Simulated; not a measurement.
# CH3BClO: results and run times by method

CH3BClO (SMILES O[CH+]BCl) has 7 atoms, and is taken here with a charge of +1 and with spin multiplicity 1. A geometry optimisation at the BHLYP/6-31G level (46 basis functions) took 28 s, on 1 thread of an Intel Xeon at 2.7 GHz. Every run below took under a minute.

Neighbour distances at the start include: B–Cl 1.67 Å, C–O 1.25 Å, B–C 1.57 Å, O–H 0.98 Å. Geometry optimisations, computed with an electronic-structure code.
- revPBE (def2-SVP, 75 functions): 13 s on 1 thread of an Intel Xeon Platinum 8488C (Sapphire Rapids); energy −599.51191 hartree
- BHLYP (6-31G, 46 functions): 28 s on 1 thread of an Intel Xeon at 2.7 GHz; energy −599.70461 hartree

No ratio is drawn from the two times, since the runs differ in hardware and settings.

The BHLYP/6-31G run was launched with `dft run input.yaml --threads 1 --pin off --max-ram 2048MiB --backend cpu --events-out ev --progress --plain --runs-dir out`.

Times are wall-clock times, each measured once on a host shared with other jobs, which makes it rough. The times of the program are those of a development build of December 2026. Unless noted, its times include a search for a lower state from other starts. Results belong to these settings; their convergence is not shown here.
